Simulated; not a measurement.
# GaH2: results and run times by method

GaH2 has 3 atoms, and is taken here with a charge of −1 and with spin multiplicity 3, which need not be its ground state. A run at the CCSDT(Q)/aug-cc-pVDZ level (54 basis functions) finished in 26 s, on 1 thread of an Arm Neoverse V1. Every run below took under a minute.

Neighbour distances: Ga–H 1.61 Å. Single points, computed with an electronic-structure code. Settings: unrestricted. Hardware for each run: 1 thread of an Arm Neoverse V1.

| Method | Basis | Energy (hartree) | Correlation energy (hartree) | Wall time | Notes |
| --- | --- | --- | --- | --- | --- |
| PBE | aug-cc-pVDZ (54 functions) | −1925.67229 | – | 5.5 s |  |
| revPBE | aug-cc-pVDZ (54 functions) | −1925.83245 | – | 5.5 s |  |
| r²SCAN | aug-cc-pVDZ (54 functions) | −1925.95759 | – | 13 s |  |
| HF | aug-cc-pVDZ (54 functions) | −1924.32685 | – | 1.4 s |  |
| B3LYP | aug-cc-pVDZ (54 functions) | −1926.02495 | – | 9.0 s |  |
| PBE0 | aug-cc-pVDZ (54 functions) | −1925.71392 | – | 7.5 s |  |
| ωB97M-V | aug-cc-pVDZ (54 functions) | −1925.85013 | – | 8.5 s |  |
| B2PLYP | aug-cc-pVDZ (54 functions) | −1925.54308 | – | 2.6 s | 14 frozen orbitals |
| MP2 | def2-SVP (42 functions) | −1924.31248 | −0.21134 | 0.33 s | 9 frozen orbitals |
| RPA@PBE | aug-cc-pVDZ (54 functions) | −1924.47149 | −0.17002 | 8.5 s | 14 frozen orbitals |
| CCSD(T) | aug-cc-pVDZ (54 functions) | −1924.41906 | −0.09222 | 9.5 s | 14 frozen orbitals |
| CCSDT(Q) | aug-cc-pVDZ (54 functions) | −1924.41982 | −0.09297 | 26 s | 14 frozen orbitals |

No ratio to PBE/aug-cc-pVDZ is drawn for the higher levels, because of different settings or searches for a lower state. The highest filled level lies above zero in at least one run, where the extra charge is then held only by the finite basis. CCSDT(Q)/aug-cc-pVDZ lies 0.76 millihartree below CCSD(T)/aug-cc-pVDZ.

The CCSDT(Q)/aug-cc-pVDZ run was launched with `dft run in.yaml --threads 1 --pin off --events-out ev --progress --plain --max-ram 2393MiB`.

Times are wall-clock times, each measured once on a host shared with other jobs, which makes it rough. The times of the program are those of a development build of December 2026. Unless noted, its times include a search for a lower state from other starts. Results belong to these settings; their convergence is not shown here.
